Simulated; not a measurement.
# How long does CCSD(T) take for Y3?

Y3 has 3 atoms, and is taken here with a charge of −1 and with spin multiplicity 1. A run at the CCSD(T)/def2-TZVPPD level (168 basis functions) finished in 31 s, on 4 threads of an Arm Neoverse V2, building on an earlier run.

Neighbour distances: Y–Y 3.10 Å. Single points, computed with an electronic-structure code. Settings: no search from other starts. Each run used 4 threads of an Arm Neoverse V2.

| Method | Basis | Energy (hartree) | Correlation energy (hartree) | HOMO–LUMO gap (eV) | Wall time | Notes |
| --- | --- | --- | --- | --- | --- | --- |
| BLYP-D4 | def2-TZVPD (120 functions) | −114.74661 | – | 0.64 | 1.6 s | core potential; started from an earlier run |
| PBE-D4 | def2-TZVPD (120 functions) | −114.86432 | – | 0.66 | 1.5 s | core potential; started from an earlier run |
| r²SCAN-D4 | def2-TZVPD (120 functions) | −114.86082 | – | 0.93 | 4.5 s | core potential; started from an earlier run; also forces |
| HF | STO-3G (81 functions) | −9892.01891 | – | 6.21 | 1.1 s |  |
| BHLYP-D4 | def2-TZVPD (120 functions) | −114.58708 | – | 3.18 | 2.3 s | core potential; started from an earlier run |
| HSE06-D4 | def2-TZVPD (120 functions) | −114.79631 | – | 1.39 | 1.8 s | core potential; started from an earlier run |
| ωB97M-V | def2-TZVPD (120 functions) | −114.57393 | – | 4.78 | 14 s | core potential; started from an earlier run |
| MP2 | def2-TZVPD (120 functions) | −114.24459 | −0.76666 | – | 1.1 s | no frozen orbitals; core potential; started from an earlier run |
| RPA@PBE | def2-TZVPD (120 functions) | −114.58253 | −1.16905 | – | 3.3 s | no frozen orbitals; core potential; started from an earlier run |
| CCSD(T) | def2-TZVPPD (168 functions) | −114.35189 | −0.87299 | – | 31 s | no frozen orbitals; core potential; started from an earlier run |

No ratio to PBE-D4/def2-TZVPD is drawn for the higher levels, because of different settings or a start from an earlier run. The highest filled level lies above zero in at least one run, where the extra charge is then held only by the finite basis. The T1 diagnostic reaches 0.054, so coupled cluster is less dependable here than usual.

The CCSD(T)/def2-TZVPPD run was launched with `dft run in.yaml --threads 4 --pin off --events-out ev --progress --plain --max-ram 3916MiB`.

Each time is the wall time of a single run on a host shared with other jobs, which makes it rough. The times of the program are those of a development build of December 2026. Results belong to these settings; their convergence is not shown here.
